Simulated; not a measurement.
# CH2FNaSi at 6 levels of theory: results, times and hardware

CH2FNaSi has 6 atoms, and is taken here as neutral and with spin multiplicity 1. A run at the CCSD(T)/def2-TZVPP level (164 basis functions) needed 41 s, on 2 threads of an Arm Neoverse V1.

Neighbour distances include: Na–Si 2.86 Å, Si–C 1.87 Å, Na–F 2.18 Å, Na–C 2.86 Å. Single points, computed with an electronic-structure code. Settings: def2-TZVPP (164 functions). Hardware for each run: 2 threads of an Arm Neoverse V1.

| Method | Energy (hartree) | Correlation energy (hartree) | HOMO–LUMO gap (eV) | Wall time | Notes |
| --- | --- | --- | --- | --- | --- |
| PBE-D4 | −590.53409 | – | – | 2.4 s |  |
| r²SCAN-D4 | −590.81076 | – | – | 4.4 s |  |
| B3LYP-D4 | −590.98139 | – | – | 2.9 s |  |
| PBE0-D4 | −590.57042 | – | 2.22 | 2.6 s |  |
| ωB97M-V | −590.85902 | – | – | 11 s |  |
| CCSD(T) | −589.99847 | −0.75500 | – | 41 s | 8 frozen orbitals |

On like hardware and at like settings, r²SCAN-D4 took about 1.9 times as long as PBE-D4, ωB97M-V about 4.5 times and CCSD(T) about 17 times.

The CCSD(T) run was launched with `dft run in.yaml --threads 2 --pin off --events-out ev --progress --plain --max-ram 4352MiB`.

Each time is the wall time of a single run on a host shared with other jobs, which makes it rough. The times of the program are those of a development build of December 2026. Unless noted, its times include a search for a lower state from other starts. The results hold for the settings shown, and need not be converged.
